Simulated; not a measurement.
What PBE and RPA@PBE cost for In9P8

In9P8 has 17 atoms, and is taken here with a charge of +1 and with spin multiplicity 1. A run at the RPA@PBE/def2-SVP level (378 basis functions) took 11 s, on one NVIDIA H100 GPU and 2 threads of an AMD EPYC 7R13 (Zen 3), building on an earlier run. Every run below took under a minute.

Neighbour distances: In–In 3.06 to 3.49 Å, In–P 2.72 to 3.10 Å, P–P 2.21 to 2.26 Å. Single points, run with an electronic-structure code. Settings: no search from other starts; core potential. Each one ran with one NVIDIA H100 GPU and 2 threads of an AMD EPYC 7R13 (Zen 3).

Method     Basis                      Energy (hartree)  Correlation energy (hartree)  HOMO–LUMO gap (eV)  Wall time  Notes
PBE-D4     def2-SVP (378 functions)   −4440.44766       –                             1.47                5.5 s      started from an earlier run
r²SCAN-D4  def2-TZVP (746 functions)  −4442.97675       –                             1.64                11 s       density fitting; started from an earlier run
HF         def2-SVPD (480 functions)  −4428.13788       –                             –                   7.0 s      density fitting
PBE0-D4    def2-SVP (378 functions)   −4440.60384       –                             2.66                9.5 s      started from an earlier run
MP2        def2-SVP (378 functions)   −4429.82146       −1.71323                      –                   7.0 s      76 frozen orbitals; started from an earlier run
RPA@PBE    def2-SVP (378 functions)   −4430.63369       −2.75779                      –                   11 s       76 frozen orbitals; started from an earlier run

No ratio to PBE-D4/def2-SVP is drawn for the higher levels, because of different settings or a start from an earlier run.

The RPA@PBE/def2-SVP run was launched with:
    dft run in.yaml --threads 2 --pin off --events-out ev --progress --plain --max-ram 32768MiB --backend cuda --devices 0, --max-vram 18GiB

Each time is the wall time of a single run on a shared host, where other jobs can slow it. Other jobs may have used the GPU too. The program was a development build of December 2026, and later builds may differ in speed. The results hold for the settings shown, and need not be converged.
